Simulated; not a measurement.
# What PBE and PBE0 cost for C8H11Ga

C8H11Ga has 20 atoms, and is taken here with a charge of −1 and with spin multiplicity 2. A run at the PBE0-D4/def2-TZVP level (362 basis functions) finished in 13 s, on one NVIDIA H100 GPU and 2 threads of an AMD EPYC 7R13 (Zen 3). Every run below took under a minute.

Neighbour distances: Ga–C 1.98 Å, C–C 1.40 to 1.42 Å, C–H 1.10 to 1.11 Å. Single points, computed with an electronic-structure code. Settings: def2-TZVP (362 functions); unrestricted; no search from other starts. Hardware for each run: one NVIDIA H100 GPU and 2 threads of an AMD EPYC 7R13 (Zen 3).

| Method | Energy (hartree) | Wall time | Notes |
| --- | --- | --- | --- |
| PBE-D4 | −2235.74364 | 6.5 s | started from an earlier run |
| B97M-V | −2236.07546 | 9.5 s | started from an earlier run |
| PBE0-D4 | −2235.81510 | 13 s |  |

No ratio to PBE-D4 is drawn for B97M-V or PBE0-D4, because of different settings or a start from an earlier run. The highest filled level lies above zero in at least one run, where the extra charge is then held only by the finite basis.

The PBE0-D4 run was launched with `dft run in.yaml --threads 2 --pin off --events-out ev --progress --plain --max-ram 32768MiB --backend cuda --devices 0, --max-vram 18GiB`.

Times are wall-clock times, each measured once on a host shared with other jobs, which makes it rough. Other jobs may have used the GPU too. The program was a development build of December 2026, and later builds may differ in speed. The results hold for the settings shown, and need not be converged.
